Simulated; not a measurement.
# C7H6BN: results and run times by method

C7H6BN (SMILES C=CB1C=CC(C#N)=C1) has 15 atoms, and is taken here as neutral and with spin multiplicity 1. A run at the CCSD(T)/def2-SVP level (156 basis functions) took 3.9 min, on 2 threads of an AMD EPYC (Zen 3). Every run below took under five minutes.

Neighbour distances: C–N 1.16 Å, C–C 1.35 to 1.52 Å, B–C 1.54 to 1.60 Å, C–H 1.09 to 1.10 Å. Single points, computed with an electronic-structure code. Hardware for each run: 2 threads of an AMD EPYC (Zen 3).

| Method | Basis | Energy (hartree) | Correlation energy (hartree) | Wall time | Notes |
| --- | --- | --- | --- | --- | --- |
| MP2 | def2-TZVPP (363 functions) | −349.12075 | −1.35731 | 72 s | 9 frozen orbitals |
| CCSD(T) | def2-SVP (156 functions) | −348.61087 | −1.23282 | 3.9 min | 9 frozen orbitals |

No cost ratio is given, since the runs differ in settings.

Another geometry was used too. Neighbour distances: C–N 1.15 Å, C–C 1.34 to 1.49 Å, B–C 1.54 to 1.58 Å, C–H 1.08 to 1.09 Å. Single point, computed with an electronic-structure code. Settings: def2-SVP (156 functions); no search from other starts. r²SCAN-D4 took 9.3 s on 2 threads of an AMD EPYC (Zen 3). Result: energy −349.40174 hartree, HOMO–LUMO gap 1.89 eV.

The CCSD(T)/def2-SVP run was launched with `dft run input.yaml --threads 2 --pin off --max-ram 5220MiB --events-out events.jsonl --progress --plain --runs-dir runs`.

Each time is the wall time of a single run on a shared host, where other jobs can slow it. The times of the program are those of a development build of December 2026. Unless noted, its times include a search for a lower state from other starts. The results hold for the settings shown, and need not be converged.
